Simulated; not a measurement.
# What HF and r²SCAN cost for C5H8N2O

C5H8N2O (SMILES COCn1cccn1) has 16 atoms, and is taken here as neutral and with spin multiplicity 1. A run at the r²SCAN-D4/def2-SVP level (152 basis functions) took 1.7 s, on 4 threads of an Arm Neoverse V2.

Neighbour distances include: C–O 1.40 to 1.41 Å, N–N 1.33 Å, C–N 1.32 to 1.44 Å, C–C 1.37 to 1.40 Å. Single points, computed with an electronic-structure code. Each run used 4 threads of an Arm Neoverse V2.

| Method | Basis | Energy (hartree) | Wall time | Notes |
| --- | --- | --- | --- | --- |
| r²SCAN-D4 | def2-SVP (152 functions) | −379.54205 | 1.7 s | no search from other starts |
| HF | STO-3G (48 functions) | −372.96917 | 0.18 s |  |

No ratio is drawn from the two times, since the runs differ in settings.

The r²SCAN-D4/def2-SVP run was launched with `dft run input.yaml --threads 4 --pin off --max-ram 7830MiB --events-out events.jsonl --progress --plain --runs-dir runs`.

Times are wall-clock times, each measured once on a host shared with other jobs, which makes it rough. The program was a development build of December 2026, and later builds may differ in speed. Unless noted, its times include a search for a lower state from other starts. The results hold for the settings shown, and need not be converged.
